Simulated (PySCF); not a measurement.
# C4H5O at 3 levels of theory: results, times and hardware

C4H5O (SMILES c1cc[oH+]c1) has 10 atoms, and is taken here with a charge of +1 and with spin multiplicity 1. A run at the PBE0-D3(BJ)/def2-TZVP level (185 basis functions) took 5.8 s in PySCF, on 1 thread of an Arm Neoverse V2.

Neighbour distances: C–O 1.42 Å, C–C 1.34 to 1.45 Å, O–H 0.98 Å, C–H 1.09 Å. Single points, computed with PySCF 2.14.0 (with in-house routines). Settings: def2-TZVP (185 functions); density fitting. Each run used 1 thread of an Arm Neoverse V2.
- B97-2: 5.7 s; energy −230.30617 hartree, HOMO–LUMO gap 6.33 eV
- PBE0-D3(BJ): 5.8 s; energy −230.12413 hartree, HOMO–LUMO gap 6.64 eV
- ωB97X-D3(BJ): 6.8 s; energy −230.47109 hartree, HOMO–LUMO gap 11.20 eV

Times are wall-clock times, each measured once on a host shared with other jobs, which makes it rough. The results hold for the settings shown, and need not be converged.
